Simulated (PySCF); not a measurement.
# How long does PBE0 take for C7H8?

C7H8 (SMILES C#CCC1(C)C=C1) has 15 atoms, and is taken here as neutral and with spin multiplicity 1. An NMR calculation at the PBE0/pcSseg-1 level (159 basis functions) finished in 14 s in PySCF, on 1 thread of an Arm Neoverse V1. Every run below took under a minute.

Neighbour distances: C–C 1.21 to 1.54 Å, C–H 1.07 to 1.11 Å. NMR calculation, computed with PySCF 2.14.0 (with in-house routines). Settings: pcSseg-1 (159 functions); density fitting. PBE0 took 14 s on 1 thread of an Arm Neoverse V1. Result: mean C shielding 112.1 ppm, mean H shielding 28.11 ppm, HOMO–LUMO gap 7.42 eV.

The geometry is the same as above. Single point, computed with PySCF 2.14.0 (with in-house routines). Settings: ma-def2-TZVP (293 functions); density fitting; continuum solvent, water. ωB97X-D3(BJ) took 20 s on 1 thread of an Arm Neoverse V1. Result: energy −271.63713 hartree, HOMO–LUMO gap 10.83 eV, dipole 1.00 D.

Times are wall-clock times, each measured once on a host shared with other jobs, which makes it rough. The results hold for the settings shown, and need not be converged.
